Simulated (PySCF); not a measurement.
# C5H3F3O at 2 levels of theory: results, times and hardware

C5H3F3O (SMILES C#CC(=O)CC(F)(F)F) has 12 atoms, and is taken here as neutral and with spin multiplicity 1. A TDDFT calculation at the PBE0/def2-SVPD level (216 basis functions) finished in 29 s in PySCF, on 1 thread of an Arm Neoverse V2. Every run below took under a minute.

Neighbour distances: C–F 1.34 Å, C–O 1.20 Å, C–C 1.20 to 1.53 Å, C–H 1.05 to 1.09 Å. TDDFT calculation with polarisability, computed with PySCF 2.14.0 (with in-house routines). Settings: def2-SVPD (216 functions); density fitting. PBE0 (6 singlets and 2 triplets) took 29 s on 1 thread of an Arm Neoverse V2. Result: lowest singlet excitation 3.96 eV, HOMO–LUMO gap 6.12 eV.

Another geometry was used too. Neighbour distances: C–F 1.33 to 1.35 Å, C–O 1.20 Å, C–C 1.20 to 1.53 Å, C–H 1.05 to 1.09 Å. NMR calculation, computed with PySCF 2.14.0 (with in-house routines). Settings: pcSseg-1 (168 functions); density fitting; continuum solvent, acetone. KT2 took 12 s on 1 thread of an Arm Neoverse V2. Result: mean C shielding 81.3 ppm, mean H shielding 27.86 ppm, HOMO–LUMO gap 3.95 eV.

Each time is the wall time of a single run on a shared host, where other jobs can slow it. Results belong to these settings; their convergence is not shown here.
